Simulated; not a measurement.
# How long does r²SCAN take for SrTaO2?

The system is a crystal of composition SrTaO2. A run at the r²SCAN level (4 atoms, 10×10×10 k mesh) needed 7.2 s, on 1 thread of an AMD EPYC 9R45 (Zen 5). Every run below took under a minute.

Cell: 4 atoms, space group P4/mmm, edges of 4.106, 4.106 and 3.504 Å, angles of 90°, 14.77 Å³ per atom. Single points with forces and stress, computed with an electronic-structure code. Settings: a 10×10×10 k mesh; no spin polarisation. Each run used 1 thread of an AMD EPYC 9R45 (Zen 5).

| Method | Basis | Gap (eV) | Pressure (GPa) | Wall time | Notes |
| --- | --- | --- | --- | --- | --- |
| PBE | PAW, 420 eV | none | 0.0 | 36 s | also bands on a path, DOS, Bader charges, populations and fields on a grid |
| r²SCAN | PAW, 500 eV | none | −3.1 | 7.2 s |  |

No cost ratio is given, since the runs differ in settings.

The r²SCAN run was launched with `dft run input.yaml --threads 1 --pin off --max-ram 2560MiB --backend cpu --events-out ev --progress --plain --runs-dir out`.

Times are wall-clock times, each measured once on a host shared with other jobs, which makes it rough. The program was a development build of December 2026, and later builds may differ in speed. The results hold for the settings shown, and need not be converged.
